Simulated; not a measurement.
How long does CCSD(T) take for Be5?

Be5 has 5 atoms, and is taken here as neutral and with spin multiplicity 3, which need not be its ground state. A run at the CCSD(T)/def2-TZVPP level (95 basis functions) finished in 13 s, on 4 threads of an Arm Neoverse V2, building on an earlier run. Every run below took under a minute.

Neighbour distances: Be–Be 2.03 to 2.31 Å. Single points, computed with an electronic-structure code. Settings: unrestricted; no search from other starts. Each run used 4 threads of an Arm Neoverse V2.

Method   Basis                      Energy (hartree)  Correlation energy (hartree)  Wall time  Notes
BLYP     def2-TZVP (95 functions)   −73.49686         –                             1.3 s      started from an earlier run
PBE      def2-TZVP (95 functions)   −73.39637         –                             1.1 s      started from an earlier run
r²SCAN   def2-TZVP (95 functions)   −73.50158         –                             2.6 s      started from an earlier run
HF       STO-3G (25 functions)      −71.94425         –                             0.15 s
B3LYP    def2-TZVP (95 functions)   −73.55514         –                             1.6 s      started from an earlier run
HSE06    def2-TZVP (95 functions)   −73.40870         –                             1.3 s      started from an earlier run
ωB97M-V  def2-TZVP (95 functions)   −73.47146         –                             9.0 s      started from an earlier run
MP2      def2-TZVP (95 functions)   −73.30267         −0.33534                      1.1 s      no frozen orbitals; started from an earlier run
RPA@PBE  def2-TZVP (95 functions)   −73.63510         −0.69717                      1.4 s      no frozen orbitals; started from an earlier run
CCSD(T)  def2-TZVPP (95 functions)  −73.37651         −0.40918                      13 s       no frozen orbitals; started from an earlier run

No ratio to PBE/def2-TZVP is drawn for the higher levels, because of different settings or a start from an earlier run. ⟨S²⟩ of the unrestricted determinant reaches 2.55, against 2.00 for a pure spin state. The T1 diagnostic reaches 0.062, so coupled cluster is less dependable here than usual.

The CCSD(T)/def2-TZVPP run was launched with:
    dft run in.yaml --threads 4 --pin off --events-out ev --progress --plain --max-ram 3916MiB

Each time is the wall time of a single run on a shared host, where other jobs can slow it. The program was a development build of December 2026, and later builds may differ in speed. Results belong to these settings; their convergence is not shown here.
